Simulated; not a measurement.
# The cost of calculations on C12H9NO2Te

C12H9NO2Te (SMILES COC(=O)c1ccc2c(c1)[te]c1cc[nH]c12) has 25 atoms, and is taken here as neutral and with spin multiplicity 1. A run at the PBE0-D4/def2-TZVP level (569 basis functions) took 21 s, on 8 threads of an Intel Xeon Platinum 8259CL (Cascade Lake). Every run below took under a minute.

Neighbour distances include: C–Te 2.09 to 2.11 Å, C–O 1.21 to 1.42 Å, C–N 1.36 Å, C–C 1.37 to 1.48 Å. Single points, run with an electronic-structure code. Each run used 8 threads of an Intel Xeon Platinum 8259CL (Cascade Lake).

| Method | Basis | Energy (hartree) | HOMO–LUMO gap (eV) | Wall time | Notes |
| --- | --- | --- | --- | --- | --- |
| r²SCAN-D4 | def2-SVP (281 functions) | −935.18404 | 3.00 | 6.9 s | no search from other starts; core potential |
| HF | STO-3G (111 functions) | −7202.65163 | – | 2.7 s |  |

No cost ratio is given, since the runs differ in settings.

Another geometry was used too. Neighbour distances include: C–Te 2.10 to 2.13 Å, C–O 1.22 to 1.43 Å, C–N 1.38 Å, C–C 1.39 to 1.49 Å. Single point, computed with an electronic-structure code. Settings: def2-TZVP (569 functions); core potential. PBE0-D4 took 21 s on 8 threads of an Intel Xeon Platinum 8259CL (Cascade Lake). Result: energy −935.45272 hartree.

The PBE0-D4/def2-TZVP run was launched with `dft run input.yaml --threads 8 --pin off --max-ram 13920MiB --events-out events.jsonl --progress --plain --runs-dir runs`.

Times are wall-clock times, each measured once on a shared host, where other jobs can slow it. The program was a development build of December 2026, and later builds may differ in speed. Unless noted, its times include a search for a lower state from other starts. Results belong to these settings; their convergence is not shown here.
